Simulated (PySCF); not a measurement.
# The cost of calculations on C8H6

C8H6 (SMILES C#CC#CC(C)C#C) has 14 atoms, and is taken here as neutral and with spin multiplicity 1. An NMR calculation at the PBE0/pcSseg-1 level (166 basis functions) finished in 17 s in PySCF, on 1 thread of an Arm Neoverse V2. Every run below took under a minute.

Neighbour distances: C–C 1.20 to 1.54 Å, C–H 1.05 to 1.10 Å. NMR calculations, run with PySCF 2.14.0 (with in-house routines). Settings: density fitting. Each run used 1 thread of an Arm Neoverse V2.

| Method | Basis | Mean C shielding (ppm) | Mean H shielding (ppm) | HOMO–LUMO gap (eV) | Wall time | Notes |
| --- | --- | --- | --- | --- | --- | --- |
| B3LYP | MINI (46 functions) | 175.7 | 28.18 | 6.56 | 4.2 s | also field gradients |
| BHandHLYP | 6-311+G(2d,p) (252 functions) | 125.8 | 30.35 | 8.48 | 28 s |  |
| PBE0 | pcSseg-1 (166 functions) | 123.0 | 29.89 | 6.65 | 17 s | also field gradients |

No ratio to B3LYP/MINI is drawn for BHandHLYP/6-311+G(2d,p) or PBE0/pcSseg-1, since the runs differ in settings.

Times are wall-clock times, each measured once on a host shared with other jobs, which makes it rough. The results hold for the settings shown, and need not be converged.
